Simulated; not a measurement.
Timings for Hf2N3H9O4: PBE, CCSD(T) and more

Hf2N3H9O4 has 18 atoms, and is taken here as neutral and with spin multiplicity 1. A run at the CCSD(T)/def2-TZVPP level took 36 s, on one NVIDIA H100 GPU and 4 threads of an AMD EPYC 7R13 (Zen 3). Every run below took under a minute.

Neighbour distances include: Hf–Hf 3.64 Å, Hf–O 1.94 to 1.97 Å, Hf–N 2.04 to 2.08 Å, O–H 0.95 to 0.98 Å. Single points, computed with an electronic-structure code. Settings: def2-TZVPP; core potential. Hardware for each run: one NVIDIA H100 GPU and 4 threads of an AMD EPYC 7R13 (Zen 3).

Method     Energy (hartree)  Dipole (D)  Wall time  Notes
PBE-D4     −566.84803        1.74        4.0 s      also forces
r²SCAN-D4  −567.12846        1.71        5.3 s      also forces
B3LYP-D4   −567.37649        1.72        4.6 s      also forces
PBE0-D4    −566.77637        1.72        5.9 s      also forces
ωB97M-V    −567.00275        1.63        6.6 s      also forces
PBE-QIDH   −566.54945        –           6.1 s
MP2        −565.96965        –           5.2 s
CCSD(T)    −566.06756        –           36 s

No ratio to PBE-D4 is drawn for the higher levels, because of different settings or a GPU on a shared host.

Times are wall-clock times, each measured once on a host shared with other jobs, which makes it rough. Other jobs may have used the GPU too. The program was a development build of December 2026, and later builds may differ in speed. Unless noted, its times include a search for a lower state from other starts. The results hold for the settings shown, and need not be converged.
